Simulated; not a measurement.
CH3GeN at 2 levels of theory: results, times and hardware

CH3GeN (SMILES [CH]1=[GeH][NH]1) has 6 atoms, and is taken here as neutral and with spin multiplicity 1. A run at the r²SCAN-D4/def2-SVP level (75 basis functions) finished in 0.96 s, on 2 threads of an Arm Neoverse V2. Every run below took under ten seconds.

Neighbour distances include: Ge–N 2.13 Å, Ge–C 2.00 Å, C–N 1.27 Å, Ge–H 1.65 Å. Single points, run with an electronic-structure code. Each run used 2 threads of an Arm Neoverse V2.

Method     Basis                    Energy (hartree)  Wall time  Notes
r²SCAN-D4  def2-SVP (75 functions)  −2171.19571       0.96 s     no search from other starts
HF         STO-3G (31 functions)    −2144.51960       0.10 s

No cost ratio is given, since the runs differ in settings.

The r²SCAN-D4/def2-SVP run was launched with:
    dft run input.yaml --threads 2 --pin off --max-ram 4350MiB --events-out events.jsonl --progress --plain --runs-dir runs

Times are wall-clock times, each measured once on a host shared with other jobs, which makes it rough. The program was a development build of December 2026, and later builds may differ in speed. Unless noted, its times include a search for a lower state from other starts. The results hold for the settings shown, and need not be converged.
